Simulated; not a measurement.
# What HF and r²SCAN cost for AlBSi2H7

AlBSi2H7 (SMILES [AlH+][BH2-][SiH+][SiH3]) has 11 atoms, and is taken here with a charge of +1 and with spin multiplicity 1. A run at the r²SCAN-D4/def2-SVP level (103 basis functions) needed 3.3 s, on 1 thread of an Intel Xeon Platinum 8259CL (Cascade Lake).

Neighbour distances include: Si–Si 2.37 Å, B–Si 1.97 Å, Al–B 2.03 Å, Si–H 1.46 to 1.48 Å. Single points, run with an electronic-structure code. Each run used 1 thread of an Intel Xeon Platinum 8259CL (Cascade Lake).

| Method | Basis | Energy (hartree) | HOMO–LUMO gap (eV) | Wall time | Notes |
| --- | --- | --- | --- | --- | --- |
| r²SCAN-D4 | def2-SVP (103 functions) | −849.76216 | 3.13 | 3.3 s | no search from other starts |
| HF | STO-3G (39 functions) | −838.50000 | – | 0.42 s |  |

No ratio is drawn from the two times, since the runs differ in settings.

The r²SCAN-D4/def2-SVP run was launched with `dft run input.yaml --threads 1 --pin off --max-ram 2610MiB --events-out events.jsonl --progress --plain --runs-dir runs`.

Each time is the wall time of a single run on a shared host, where other jobs can slow it. The program was a development build of December 2026, and later builds may differ in speed. Unless noted, its times include a search for a lower state from other starts. Results belong to these settings; their convergence is not shown here.
